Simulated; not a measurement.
AlN: results and run times by method

The system is a periodic cell of composition AlN. A run at the HSE06 level (72 atoms, 1×1×1 shifted k mesh) finished in 35 s, on 8 threads of an Intel Xeon Platinum 8559C (Emerald Rapids).

Cell: 72 atoms, space group P6_3mc, edges of 9.389, 9.389 and 10.035 Å, angles of 90°, 90° and 120°, 10.64 Å³ per atom. Single points with forces, computed with an electronic-structure code. Settings: a 1×1×1 shifted k mesh; no spin polarisation.

Method  Basis                         Gap (eV)  Pressure (GPa)  Largest force (eV/Å)  Wall time  Hardware                                               Notes
PBE     PAW (an earlier set), 420 eV  5.44      –               0.050                 3.6 s      8 threads, AMD EPYC 7R43 (Zen 3)
r²SCAN  PAW (an earlier set), 500 eV  6.10      −4.6            0.052                 3.2 s      8 threads, Intel Xeon Platinum 8559C (Emerald Rapids)  also stress
HSE06   PAW (an earlier set), 420 eV  6.79      −5.3            0.050                 35 s       8 threads, Intel Xeon Platinum 8559C (Emerald Rapids)  also stress

No ratio to PBE is drawn for r²SCAN or HSE06, since the runs differ in hardware and settings. The gap is 1.35 eV wider with HSE06 than with PBE.

The HSE06 run was launched with:
    dft run input.yaml --threads 8 --pin off --max-ram 19783MiB --backend cpu --events-out ev --progress --plain --runs-dir out

Each time is the wall time of a single run on a host shared with other jobs, which makes it rough. The times of the program are those of a development build of December 2026. Gaps are read on the k mesh, which can miss the band edges. The 1×1×1 mesh is coarse, and a denser one would cost more. Results belong to these settings; their convergence is not shown here.
